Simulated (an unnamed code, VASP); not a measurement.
How long does r²SCAN take for LiGaH4?

The system is a crystal of composition LiGaH4. A relaxation of cell and atoms at the r²SCAN+rVV10 level (6 atoms, 8×8×8 k mesh) needed 3.2 min in the unnamed code, on 2 threads of an AMD EPYC 7571.

Starting cell: 6 atoms, space group I-42m, edges of 4.309 Å, angles of 96°, 116.6° and 116.6°, 9.85 Å³ per atom. Relaxation of cell and atoms, computed with the unnamed code. Settings: plane waves to 500 eV with PAW; an 8×8×8 k mesh; no spin polarisation. r²SCAN+rVV10 took 3.2 min on 2 threads of an AMD EPYC 7571. Result: relaxed volume 10.16 Å³/atom, gap 3.87 eV.

The cell is the same as at the start above. Single point with forces, stress and fields on a grid, run with VASP 6.6.1. Settings: plane waves to 750 eV with PAW (Ga_d, H, Li_sv); an 8×8×8 k mesh; no spin polarisation; PBEsol with 1 MPI rank on an AMD EPYC (Zen 5). Result: gap 3.51 eV, pressure −0.2 GPa, largest force 0.024 eV/Å.

The r²SCAN+rVV10 run was launched with:
    dft run input.yaml --threads 2 --pin off --max-ram 2211MiB --backend cpu --events-out ev --progress --plain --runs-dir out

Times are wall-clock times, each measured once on a shared host, where other jobs can slow it. The unnamed code was a development build of December 2026, and later builds may differ in speed. Gaps are read on the k mesh, which can miss the band edges. Results belong to these settings; their convergence is not shown here.
